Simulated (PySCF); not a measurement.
# How long does PBE0 take for C8H11?

C8H11 (SMILES C=CCC#C[C+](C)C) has 19 atoms, and is taken here with a charge of +1 and with spin multiplicity 1. A TDDFT calculation at the PBE0/def2-SVPD level (248 basis functions) needed 45 s in PySCF, on 1 thread of an Intel Xeon Platinum 8488C (Sapphire Rapids). Every run below took under a minute.

Neighbour distances: C–C 1.22 to 1.50 Å, C–H 1.08 to 1.10 Å. TDDFT calculations with polarisability, run with PySCF 2.14.0 (with in-house routines). Settings: density fitting.
- PBE0 (def2-SVPD, 248 functions; 6 singlets and 2 triplets): 45 s on 1 thread of an Intel Xeon Platinum 8488C (Sapphire Rapids); lowest singlet excitation 2.21 eV, HOMO–LUMO gap 2.94 eV
- WP04 (MINI, 51 functions; 1 singlet and 2 triplets; also fields on a grid): 11 s on 1 thread of an AMD EPYC 7B13 (Zen 3); lowest singlet excitation 1.48 eV, HOMO–LUMO gap 1.52 eV
- ωB97X-D (6-311G**, 210 functions; 3 singlets and 2 triplets; continuum solvent, water): 39 s on 1 thread of an Intel Xeon Platinum 8488C (Sapphire Rapids); lowest singlet excitation 2.94 eV, HOMO–LUMO gap 7.19 eV

No ratio to PBE0/def2-SVPD is drawn for WP04/MINI or ωB97X-D/6-311G**, since the runs differ in hardware or settings.

Each time is the wall time of a single run on a host shared with other jobs, which makes it rough. The results hold for the settings shown, and need not be converged.
